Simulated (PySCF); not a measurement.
# How long does PBE0 take for Al2SiNH7O4?

Al2SiNH7O4 (SMILES [OH][Al]([OH])[O][Al]([OH])[NH][SiH3]) has 15 atoms, and is taken here as neutral and with spin multiplicity 1. An NMR calculation at the PBE0/pcSseg-1 level (192 basis functions) took 29 s in PySCF, on 1 thread of an Arm Neoverse V1.

Neighbour distances include: Al–O 1.64 to 1.70 Å, Si–N 1.72 Å, Al–N 1.83 Å, Si–H 1.47 to 1.53 Å. NMR calculations, computed with PySCF 2.14.0 (with in-house routines). Settings: density fitting. Each run used 1 thread of an Arm Neoverse V1.

| Method | Basis | Mean H shielding (ppm) | HOMO–LUMO gap (eV) | Wall time | Notes |
| --- | --- | --- | --- | --- | --- |
| BLYP | cc-pVDZ (159 functions) | 28.83 | 4.63 | 19 s | continuum solvent, chloroform |
| PBE0 | pcSseg-1 (192 functions) | 28.88 | 7.01 | 29 s | also field gradients |

No cost ratio is given, since the runs differ in settings.

Times are wall-clock times, each measured once on a shared host, where other jobs can slow it. The results hold for the settings shown, and need not be converged.
